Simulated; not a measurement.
What PBE and CCSD(T) cost for SiPO

SiPO has 3 atoms, and is taken here with a charge of +1 and with spin multiplicity 3, which need not be its ground state. A run at the CCSD(T)/def2-QZVPP level (197 basis functions) needed 52 s, on 4 threads of an Intel Xeon 6975P-C (Granite Rapids). Every run below took under five minutes.

Neighbour distances: Si–P 2.27 Å, P–O 1.48 Å. Single points, computed with an electronic-structure code. Settings: unrestricted.

Method    Basis                       Energy (hartree)  Correlation energy (hartree)  Wall time  Hardware                                            Notes
LDA       cc-pVDZ (50 functions)      −702.72379        –                             2.0 s      1 thread, Arm Neoverse V1
PBE       cc-pVDZ (50 functions)      −705.30283        –                             4.2 s      1 thread, Arm Neoverse V1
r²SCAN    cc-pVDZ (50 functions)      −705.58142        –                             13 s       1 thread, Arm Neoverse V1
HF        cc-pVDZ (50 functions)      −704.16158        –                             6.0 s      1 thread, Arm Neoverse V1
B3LYP     cc-pVDZ (50 functions)      −705.70536        –                             3.0 s      1 thread, Arm Neoverse V1
HSE06     cc-pVDZ (50 functions)      −705.32273        –                             3.1 s      1 thread, Arm Neoverse V1
ωB97M-V   cc-pVDZ (50 functions)      −705.61832        –                             13 s       1 thread, Arm Neoverse V1
B2PLYP    cc-pVDZ (50 functions)      −705.36062        –                             5.5 s      1 thread, Arm Neoverse V1                           11 frozen orbitals
MP2       STO-3G (23 functions)       −696.17923        −0.09384                      2.5 s      1 thread, Arm Neoverse V1                           no frozen orbitals; also forces
RPA@PBE   cc-pVDZ (50 functions)      −704.69826        −0.57751                      6.5 s      1 thread, Arm Neoverse V1                           11 frozen orbitals
CCSD(T)   cc-pVDZ (50 functions)      −704.54618        −0.38460                      17 s       1 thread, Arm Neoverse V1                           11 frozen orbitals
CCSD(T)   def2-TZVPP (115 functions)  −704.69245        −0.46979                      29 s       1 × NVIDIA H100 + 2 threads, AMD EPYC 7R13 (Zen 3)  11 frozen orbitals
CCSD(T)   def2-QZVPP (197 functions)  −704.74458        −0.49976                      52 s       4 threads, Intel Xeon 6975P-C (Granite Rapids)      11 frozen orbitals
CCSDT(Q)  cc-pVDZ (50 functions)      −704.55124        −0.38966                      84 s       1 thread, Arm Neoverse V1                           11 frozen orbitals

No ratio to PBE/cc-pVDZ is drawn for the higher levels, because of different hardware or settings or searches for a lower state. ⟨S²⟩ of the unrestricted determinant reaches 2.51, against 2.00 for a pure spin state. CCSDT(Q)/cc-pVDZ lies 5.06 millihartree below CCSD(T)/cc-pVDZ.

The CCSD(T)/def2-QZVPP run was launched with:
    dft run in.yaml --threads 4 --pin off --events-out ev --progress --plain --max-ram 9574MiB

Times are wall-clock times, each measured once on a shared host, where other jobs can slow it. Other jobs may have used the GPU too. The times of the program are those of a development build of December 2026. Unless noted, its times include a search for a lower state from other starts. The results hold for the settings shown, and need not be converged.
